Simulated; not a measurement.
# C9H14N: results and run times by method

C9H14N has 24 atoms, and is taken here as neutral and with spin multiplicity 2. A run at the PBE0-D3(BJ)-ATM/def2-TZVP level (394 basis functions) needed 40 s, on 4 threads of an Arm Neoverse V1. Every run below took under a minute.

Neighbour distances: C–N 1.36 to 1.49 Å, C–C 1.39 to 1.53 Å, C–H 1.10 to 1.11 Å. Single points, computed with an electronic-structure code. Settings: def2-TZVP (394 functions); unrestricted; no search from other starts. Hardware for each run: 4 threads of an Arm Neoverse V1.

| Method | Energy (hartree) | Dipole (D) | Wall time | Notes |
| --- | --- | --- | --- | --- |
| PBE-D4 | −405.70778 | – | 15 s | started from an earlier run |
| PBE0-D3(BJ)-ATM | −405.75633 | 2.48 | 40 s | also forces |

No ratio is drawn from the two times, since the runs differ in settings.

The PBE0-D3(BJ)-ATM run was launched with `dft run in.yaml --threads 4 --pin off --events-out ev --progress --plain --max-ram 9574MiB`.

Times are wall-clock times, each measured once on a host shared with other jobs, which makes it rough. The program was a development build of December 2026, and later builds may differ in speed. The results hold for the settings shown, and need not be converged.
